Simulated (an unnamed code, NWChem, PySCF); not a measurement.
# C2H4BCl: results and run times by method

C2H4BCl (SMILES ClB1CC1) has 8 atoms, and is taken here as neutral and with spin multiplicity 1. A run at the CCSD(T)/def2-TZVPP level (191 basis functions) took 53 s in the unnamed code, on 2 threads of an Arm Neoverse V1.

Neighbour distances: B–Cl 1.72 Å, C–C 1.56 Å, B–C 1.51 Å, C–H 1.09 Å. Single points, computed with the unnamed code.

| Method | Basis | Energy (hartree) | Correlation energy (hartree) | HOMO–LUMO gap (eV) | Wall time | Hardware | Notes |
| --- | --- | --- | --- | --- | --- | --- | --- |
| LDA | def2-TZVPP (191 functions) | −561.19992 | – | 3.71 | 1.2 s | 2 threads, Arm Neoverse V1 |  |
| BLYP-D4 | def2-TZVPP (191 functions) | −563.66196 | – | 3.90 | 2.1 s | 2 threads, Arm Neoverse V1 |  |
| B97M-V | def2-TZVPP (191 functions) | −563.60983 | – | 4.57 | 8.5 s | 2 threads, Arm Neoverse V1 |  |
| r²SCAN-D4 | def2-TZVPP (191 functions) | −563.61519 | – | – | 3.0 s | 2 threads, virtual AMD Turin |  |
| HSE06-D4 | def2-TZVPP (191 functions) | −563.41694 | – | 5.34 | 2.9 s | 2 threads, Arm Neoverse V1 |  |
| PBE0-D4 | def2-TZVPP (191 functions) | −563.43175 | – | 6.13 | 2.8 s | 2 threads, Arm Neoverse V1 |  |
| r²SCANh-D4 | def2-TZVPP (191 functions) | −563.61075 | – | 5.27 | 4.8 s | 2 threads, Arm Neoverse V1 |  |
| PBE-QIDH | def2-TZVPP (191 functions) | −563.32565 | – | – | 5.5 s | 2 threads, Arm Neoverse V1 | 8 frozen orbitals |
| MP2 | def2-QZVPP (361 functions) | −562.96816 | −0.66425 | – | 18 s | 2 threads, Arm Neoverse V1 | 8 frozen orbitals |
| RPA@PBE | def2-TZVPP (191 functions) | −563.27978 | −1.03074 | – | 5.5 s | 2 threads, Arm Neoverse V1 | 8 frozen orbitals |
| CCSD(T) | def2-TZVPP (191 functions) | −562.97306 | −0.68632 | – | 53 s | 2 threads, Arm Neoverse V1 | 8 frozen orbitals |

At the same numerical settings on the same kind of machine, PBE-QIDH/def2-TZVPP took about 4.4 times as long as LDA/def2-TZVPP, RPA@PBE/def2-TZVPP about 4.4 times and CCSD(T)/def2-TZVPP about 42 times. No ratio to LDA/def2-TZVPP is drawn for r²SCAN-D4/def2-TZVPP or MP2/def2-QZVPP, since the runs differ in hardware or settings.

Neighbour distances: B–Cl 1.72 Å, C–C 1.56 Å, B–C 1.51 Å, C–H 1.09 Å. The geometry need not be a minimum. Single points, computed with PySCF 2.14.0.

| Method | Basis | Energy (hartree) | Correlation energy (hartree) | HOMO–LUMO gap (eV) | Dipole (D) | Hardware | Notes |
| --- | --- | --- | --- | --- | --- | --- | --- |
| mPW1PW91-D3(BJ) | LANL2DZ (43 functions) | −118.37789 | – | 6.41 | 1.61 | 1 thread, Arm Neoverse V2 | density fitting; core potential |
| G₀W₀@SVWN5 | cc-pVDZ (80 functions) | – | – | 9.87 | – | 1 thread, Arm Neoverse V1 |  |
| CCSD(T) | 6-311G** (104 functions) | −562.83932 | −0.57113 | – | – | 1 thread, Arm Neoverse V2 | 8 frozen orbitals |

No ratio to mPW1PW91-D3(BJ)/LANL2DZ is drawn for G₀W₀@SVWN5/cc-pVDZ or CCSD(T)/6-311G**, since the runs differ in hardware or settings. The GW gap is that between quasiparticle levels.

The geometry is the same as just above. Single points with forces, run with NWChem 7.3.0. Each one ran with 1 thread of an Intel Xeon Platinum 8488C (Sapphire Rapids).

| Method | Basis | Energy (hartree) | HOMO–LUMO gap (eV) | Dipole (D) |
| --- | --- | --- | --- | --- |
| PBE | 6-311G** (104 functions) | −563.35524 | 3.84 | 1.06 |
| PBE0 | 6-311+G** (120 functions) | −563.41269 | 6.14 | 0.99 |

The CCSD(T)/def2-TZVPP run was launched with `dft run in.yaml --threads 2 --pin off --events-out ev --progress --plain --max-ram 4352MiB`.

Times are wall-clock times, each measured once on a shared host, where other jobs can slow it. The times of the unnamed code are those of a development build of December 2026. Unless noted, its times include a search for a lower state from other starts. The results hold for the settings shown, and need not be converged.
